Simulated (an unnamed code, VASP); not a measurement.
# The cost of calculations on CeBr2

The system is a crystal of composition CeBr2. A run at the r²SCAN level (6 atoms, 3×3×4 shifted k mesh) needed 17 min in VASP, with 1 MPI rank on an Intel Xeon.

Starting cell: 6 atoms, space group Pnnm, edges of 6.777, 7.083 and 4.467 Å, angles of 90°, 35.73 Å³ per atom. Relaxation of cell and atoms, computed with the unnamed code. Settings: plane waves to 420 eV with PAW; a 3×3×4 k mesh; no spin polarisation; PBE. Result: relaxed volume 35.70 Å³/atom, no gap.

Another cell: 6 atoms, space group Pnnm, edges of 6.731, 7.025 and 4.439 Å, angles of 90°, 34.98 Å³ per atom. Single point with forces and stress, computed with VASP 6.6.1. Settings: plane waves to 800 eV with PAW (Br, Ce); a 3×3×4 shifted k mesh; no spin polarisation. r²SCAN took 17 min with 1 MPI rank on an Intel Xeon. Result: no gap, pressure 1.6 GPa, largest force 0.316 eV/Å.

The time of r²SCAN includes a first step with PBE, which took 5.7 min.

Each step of the r²SCAN run was launched with `mpirun -np 1 vasp_std > vasp.out`.

Times are wall-clock times, each measured once on a host shared with other jobs, which makes it rough. Results belong to these settings; their convergence is not shown here.
